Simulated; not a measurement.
# Ge2O at 10 levels of theory: results, times and hardware

Ge2O has 3 atoms, and is taken here as neutral and with spin multiplicity 5, which need not be its ground state. A run at the CCSD/def2-SVP level (78 basis functions) needed 65 s, on 1 thread of an Arm Neoverse V2. Every run below took under five minutes.

Neighbour distances: Ge–O 1.76 Å. Single points, computed with an electronic-structure code. Settings: unrestricted. Each one ran with 1 thread of an Arm Neoverse V2.

| Method | Basis | Energy (hartree) | Correlation energy (hartree) | Dipole (D) | Wall time | Notes |
| --- | --- | --- | --- | --- | --- | --- |
| LDA | cc-pVDZ (68 functions) | −4222.14582 | – | – | 8.5 s |  |
| PBE | cc-pVDZ (68 functions) | −4228.30143 | – | – | 16 s |  |
| r²SCAN | cc-pVDZ (68 functions) | −4228.94176 | – | 0.00 | 39 s | also forces |
| HF | cc-pVDZ (68 functions) | −4225.41903 | – | – | 6.0 s |  |
| B3LYP | cc-pVDZ (68 functions) | −4229.08332 | – | – | 6.5 s |  |
| BHLYP | cc-pVDZ (68 functions) | −4228.91535 | – | – | 8.5 s |  |
| ωB97M-V | cc-pVDZ (68 functions) | −4228.74400 | – | 0.73 | 29 s | also forces |
| B2PLYP | cc-pVDZ (68 functions) | −4228.09995 | – | – | 9.0 s | 29 frozen orbitals |
| MP2 | 6-31G (67 functions) | −4224.97347 | −0.17383 | – | 11 s | 29 frozen orbitals |
| CCSD | def2-SVP (78 functions) | −4225.18624 | −0.29363 | – | 65 s | 29 frozen orbitals |

No ratio to PBE/cc-pVDZ is drawn for the higher levels, because of different settings or searches for a lower state.

The CCSD/def2-SVP run was launched with `dft run in.yaml --threads 1 --pin off --events-out ev --progress --plain --max-ram 2393MiB`.

Times are wall-clock times, each measured once on a host shared with other jobs, which makes it rough. The times of the program are those of a development build of December 2026. Unless noted, its times include a search for a lower state from other starts. The results hold for the settings shown, and need not be converged.
